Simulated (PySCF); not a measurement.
# C11H10N2O3: results and run times by method

C11H10N2O3 (SMILES O=c1c2cc(O)ccc2nc2n1CCC2O) has 26 atoms, and is taken here as neutral and with spin multiplicity 1. An NMR calculation at the B3LYP/pcSseg-1 level (322 basis functions) needed 4.2 min in PySCF, on 1 thread of an AMD EPYC 9R14 (Zen 4).

Neighbour distances include: C–O 1.21 to 1.40 Å, C–N 1.28 to 1.45 Å, C–C 1.37 to 1.54 Å, O–H 0.97 Å. NMR calculations, computed with PySCF 2.14.0 (with in-house routines). Settings: pcSseg-1 (322 functions); density fitting. Each run used 1 thread of an AMD EPYC 9R14 (Zen 4).

| Method | Mean C shielding (ppm) | Mean H shielding (ppm) | HOMO–LUMO gap (eV) | Wall time | Notes |
| --- | --- | --- | --- | --- | --- |
| PBE | 66.3 | 26.78 | 3.26 | 8.0 min |  |
| B3LYP | 63.1 | 26.96 | 4.66 | 4.2 min |  |
| PBE0 | 69.2 | 26.79 | 5.02 | 5.6 min | also fields on a grid |

No ratio to PBE is drawn for B3LYP or PBE0, because of different settings or possibly different loads on the hosts. A busy host probably lengthened the runs of PBE, B3LYP and PBE0.

Times are wall-clock times, each measured once on a shared host, where other jobs can slow it. The results hold for the settings shown, and need not be converged.
